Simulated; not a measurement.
# The cost of calculations on AuPHOF3

AuPHOF3 has 7 atoms, and is taken here as neutral and with spin multiplicity 1. A run at the CCSD(T)/def2-SVP level (111 basis functions) needed 36 s, on 2 threads of an Arm Neoverse V1. Every run below took under a minute.

Neighbour distances: Au–F 2.28 Å, Au–O 1.94 Å, P–F 1.58 to 1.65 Å, O–H 0.97 Å. Single points, computed with an electronic-structure code. Settings: core potential. Each run used 2 threads of an Arm Neoverse V1.
- MP2 (def2-TZVPP, 236 functions; 9 frozen orbitals): 7.2 s; energy −851.30926 hartree, correlation energy −1.76585 hartree
- CCSD(T) (def2-SVP, 111 functions; 9 frozen orbitals): 36 s; energy −850.15798 hartree, correlation energy −1.24726 hartree

No ratio is drawn from the two times, since the runs differ in settings.

The CCSD(T)/def2-SVP run was launched with `dft run input.yaml --threads 2 --pin off --max-ram 5220MiB --events-out events.jsonl --progress --plain --runs-dir runs`.

Times are wall-clock times, each measured once on a shared host, where other jobs can slow it. The program was a development build of December 2026, and later builds may differ in speed. Unless noted, its times include a search for a lower state from other starts. Results belong to these settings; their convergence is not shown here.
